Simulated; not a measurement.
# C3H7NO at 11 levels of theory: results, times and hardware

C3H7NO (SMILES C1COCN1) has 12 atoms, and is taken here as neutral and with spin multiplicity 1. A run at the CCSD(T)/def2-TZVPP level (253 basis functions) took 86 s, on 4 threads of an Intel Xeon Platinum 8581C (Emerald Rapids). Every run below took under five minutes.

Neighbour distances include: C–O 1.41 to 1.42 Å, C–N 1.45 Å, C–C 1.52 Å, N–H 1.01 Å. Single points, computed with an electronic-structure code. Hardware for each run: 4 threads of an Intel Xeon Platinum 8581C (Emerald Rapids).

| Method | Basis | Energy (hartree) | Correlation energy (hartree) | HOMO–LUMO gap (eV) | Dipole (D) | Wall time | Notes |
| --- | --- | --- | --- | --- | --- | --- | --- |
| LDA | def2-TZVPP (253 functions) | −246.49209 | – | 5.45 | – | 0.80 s |  |
| revPBE-D4 | def2-TZVPP (253 functions) | −248.52782 | – | 5.52 | – | 1.1 s |  |
| B97M-V | def2-TZVPP (253 functions) | −248.54533 | – | 6.15 | – | 3.9 s |  |
| r²SCAN-D4 | def2-TZVPP (253 functions) | −248.43728 | – | 6.55 | 1.97 | 2.3 s | also forces |
| HSE06-D4 | def2-TZVPP (253 functions) | −248.28551 | – | 7.01 | – | 1.9 s |  |
| PBE0-D4 | def2-TZVPP (253 functions) | −248.29927 | – | 7.78 | – | 1.6 s |  |
| r²SCAN0-D4 | def2-TZVPP (253 functions) | −248.41001 | – | 8.51 | – | 2.3 s |  |
| PBE-QIDH | def2-TZVPP (253 functions) | −248.25793 | – | – | – | 3.3 s | 5 frozen orbitals |
| MP2 | def2-QZVPP (495 functions) | −248.08786 | −1.01516 | – | – | 25 s | 5 frozen orbitals |
| RPA@PBE | def2-TZVPP (253 functions) | −248.53344 | −1.52474 | – | – | 3.5 s | 5 frozen orbitals |
| CCSD(T) | def2-TZVPP (253 functions) | −248.08427 | −1.02322 | – | – | 86 s | 5 frozen orbitals |

At the same numerical settings on the same kind of machine, PBE-QIDH/def2-TZVPP took about 2.8 times as long as revPBE-D4/def2-TZVPP, RPA@PBE/def2-TZVPP about 3.0 times and CCSD(T)/def2-TZVPP about 75 times. No ratio to revPBE-D4/def2-TZVPP is drawn for r²SCAN-D4/def2-TZVPP or MP2/def2-QZVPP, since the runs differ in settings.

Neighbour distances at the start include: C–O 1.42 to 1.43 Å, C–N 1.46 Å, C–C 1.53 Å, N–H 1.03 Å. Geometry optimisations, run with an electronic-structure code.

| Method | Basis | Energy (hartree) | Dipole (D) | Wall time | Hardware |
| --- | --- | --- | --- | --- | --- |
| r²SCAN-D4 | def2-SVP (105 functions) | −248.14814 | 2.04 | 39 s | 1 thread, Arm Neoverse V1 |
| PBE0-D4 | def2-TZVP (197 functions) | −248.29644 | 2.02 | 14 s | 4 threads, Intel Xeon Platinum 8581C (Emerald Rapids) |

No cost ratio is given, since the runs differ in hardware and settings.

The CCSD(T)/def2-TZVPP run was launched with `dft run in.yaml --threads 4 --pin off --events-out ev --progress --plain --max-ram 10444MiB`.

Each time is the wall time of a single run on a shared host, where other jobs can slow it. The program was a development build of December 2026, and later builds may differ in speed. Unless noted, its times include a search for a lower state from other starts. The results hold for the settings shown, and need not be converged.
